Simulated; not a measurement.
# What r²SCAN and CCSD(T) cost for InSiO2Cl

InSiO2Cl (SMILES Cl[Si]12[O][In]1[O]2) has 5 atoms, and is taken here as neutral and with spin multiplicity 1. A run at the CCSD(T)/def2-SVP level (90 basis functions) needed 20 s, on 1 thread of an AMD EPYC (Zen 3). Every run below took under a minute.

Neighbour distances: In–Si 2.84 Å, In–O 2.43 Å, Si–Cl 2.04 Å, Si–O 1.59 Å. Single points, run with an electronic-structure code. Settings: core potential. Each run used 1 thread of an AMD EPYC (Zen 3).

| Method | Basis | Energy (hartree) | Correlation energy (hartree) | HOMO–LUMO gap (eV) | Dipole (D) | Wall time | Notes |
| --- | --- | --- | --- | --- | --- | --- | --- |
| PBE0 | def2-TZVPD (225 functions) | −1090.11723 | – | 5.76 | 1.63 | 42 s | also forces |
| MP2 | def2-TZVPP (196 functions) | −1088.67456 | −1.04486 | – | – | 20 s | 16 frozen orbitals |
| CCSD(T) | def2-SVP (90 functions) | −1087.85769 | −0.70364 | – | – | 20 s | 16 frozen orbitals |

No ratio to PBE0/def2-TZVPD is drawn for MP2/def2-TZVPP or CCSD(T)/def2-SVP, since the runs differ in settings.

Another geometry was used too. Neighbour distances: In–Si 2.89 Å, In–O 2.47 Å, Si–Cl 1.98 Å, Si–O 1.55 Å. Single point, computed with an electronic-structure code. Settings: def2-SVP (90 functions); no search from other starts; core potential. r²SCAN-D4 took 6.0 s on 1 thread of an AMD EPYC (Zen 3). Result: energy −1090.02628 hartree, HOMO–LUMO gap 4.55 eV.

The CCSD(T)/def2-SVP run was launched with `dft run input.yaml --threads 1 --pin off --max-ram 2610MiB --events-out events.jsonl --progress --plain --runs-dir runs`.

Each time is the wall time of a single run on a shared host, where other jobs can slow it. The program was a development build of December 2026, and later builds may differ in speed. Unless noted, its times include a search for a lower state from other starts. The results hold for the settings shown, and need not be converged.
